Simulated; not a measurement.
# C4H5ClFN at 2 levels of theory: results, times and hardware

C4H5ClFN (SMILES CN=CC(Cl)=CF) has 12 atoms, and is taken here as neutral and with spin multiplicity 1. A run at the r²SCAN-D4/def2-SVP level (127 basis functions) needed 2.8 s, on 2 threads of an Arm Neoverse V1. Every run below took under ten seconds.

Neighbour distances include: C–Cl 1.73 Å, C–F 1.33 Å, C–N 1.26 to 1.43 Å, C–C 1.34 to 1.47 Å. Single points, computed with an electronic-structure code. Each one ran with 2 threads of an Arm Neoverse V1.

| Method | Basis | Energy (hartree) | Wall time | Notes |
| --- | --- | --- | --- | --- |
| r²SCAN-D4 | def2-SVP (127 functions) | −769.59332 | 2.8 s | no search from other starts |
| HF | STO-3G (44 functions) | −758.79605 | 0.26 s |  |

No ratio is drawn from the two times, since the runs differ in settings.

The r²SCAN-D4/def2-SVP run was launched with `dft run input.yaml --threads 2 --pin off --max-ram 4350MiB --events-out events.jsonl --progress --plain --runs-dir runs`.

Times are wall-clock times, each measured once on a host shared with other jobs, which makes it rough. The times of the program are those of a development build of December 2026. Unless noted, its times include a search for a lower state from other starts. Results belong to these settings; their convergence is not shown here.
